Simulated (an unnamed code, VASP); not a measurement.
# How long does r²SCAN50 take for MoP?

The system is a crystal of composition MoP. A run at the r²SCAN50 level (2 atoms, 4×4×5 k mesh) needed 7.2 min in VASP, with 1 MPI rank on an Intel Xeon.

Cell: 2 atoms, space group P4/mmm, edges of 3.519, 3.519 and 2.541 Å, angles of 90°, 15.73 Å³ per atom. Single points with forces and stress, computed with VASP 6.6.1. Settings: no spin polarisation.
- PBE (plane waves to 520 eV with PAW (Mo_sv, P); 5×5×6 mesh): 6.9 s with 1 MPI rank on an AMD EPYC 7R13 (Zen 3); no gap, pressure 0.1 GPa
- HF (plane waves to 400 eV with PAW (Mo_sv, P); 4×4×5 mesh; also fields on a grid): 8.1 min with 1 MPI rank on an Intel Xeon; no gap, pressure −1.8 GPa
- r²SCAN50 (plane waves to 440 eV with PAW (Mo_sv, P); 4×4×5 mesh): 7.2 min with 1 MPI rank on an Intel Xeon; no gap, pressure −11.8 GPa

No ratio to PBE is drawn for r²SCAN50, since the runs differ in hardware and settings. The times of HF and r²SCAN50 include a first step with PBE, which took 3.2 s and 3.6 s.

The cell is the same as above. Single points with forces and stress, run with the unnamed code. Settings: no spin polarisation.
- PBE (all-electron LAPW; 5×5×6 mesh): no gap, pressure 0.1 GPa
- r²SCANh (plane waves to 500 eV with PAW; 4×4×5 mesh): no gap, pressure −2.7 GPa

Each step of the r²SCAN50 run was launched with `mpirun -np 1 vasp_std > vasp.out`.

Each time is the wall time of a single run on a host shared with other jobs, which makes it rough. The 4×4×5 mesh is coarse, and a denser one would cost more. Results belong to these settings; their convergence is not shown here.
